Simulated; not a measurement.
# The cost of calculations on Mg2Al2

Mg2Al2 has 4 atoms, and is taken here as neutral and with spin multiplicity 5, which need not be its ground state. A run at the CCSD(T)/def2-TZVPP level (148 basis functions) needed 65 s, on 2 threads of an Intel Xeon Platinum 8488C (Sapphire Rapids), building on an earlier run. Every run below took under five minutes.

Neighbour distances: Al–Al 2.54 Å, Mg–Al 2.78 to 2.79 Å, Mg–Mg 2.89 Å. Single points, computed with an electronic-structure code. Settings: unrestricted; no search from other starts; started from an earlier run. Each run used 2 threads of an Intel Xeon Platinum 8488C (Sapphire Rapids).

| Method | Basis | Energy (hartree) | Correlation energy (hartree) | Wall time | Notes |
| --- | --- | --- | --- | --- | --- |
| BLYP-D4 | def2-TZVP (138 functions) | −884.97760 | – | 2.2 s |  |
| PBE-D4 | def2-TZVP (138 functions) | −884.45217 | – | 4.3 s |  |
| B97M-V | def2-TZVP (138 functions) | −884.74237 | – | 7.0 s |  |
| r²SCAN-D4 | def2-TZVP (138 functions) | −884.84592 | – | 5.5 s |  |
| HF | def2-TZVP (138 functions) | −882.98936 | – | 6.0 s |  |
| HSE06-D4 | def2-TZVP (138 functions) | −884.50184 | – | 4.4 s |  |
| PBE0-D4 | def2-TZVP (138 functions) | −884.52319 | – | 6.0 s |  |
| r²SCAN0-D4 | def2-TZVP (138 functions) | −884.82315 | – | 7.0 s |  |
| B2PLYP | def2-TZVP (138 functions) | −884.57231 | – | 6.0 s | 12 frozen orbitals |
| MP2 | def2-TZVP (138 functions) | −883.48790 | −0.49853 | 4.0 s | 12 frozen orbitals |
| RPA@PBE | def2-TZVP (138 functions) | −883.79586 | −0.84211 | 4.3 s | 12 frozen orbitals |
| CCSD(T) | def2-TZVPP (148 functions) | −883.54790 | −0.55848 | 65 s | 12 frozen orbitals |

No ratio to PBE-D4/def2-TZVP is drawn for the higher levels, because of different settings or a start from an earlier run.

The CCSD(T)/def2-TZVPP run was launched with `dft run in.yaml --threads 2 --pin off --events-out ev --progress --plain --max-ram 4352MiB`.

Times are wall-clock times, each measured once on a host shared with other jobs, which makes it rough. The program was a development build of December 2026, and later builds may differ in speed. Results belong to these settings; their convergence is not shown here.
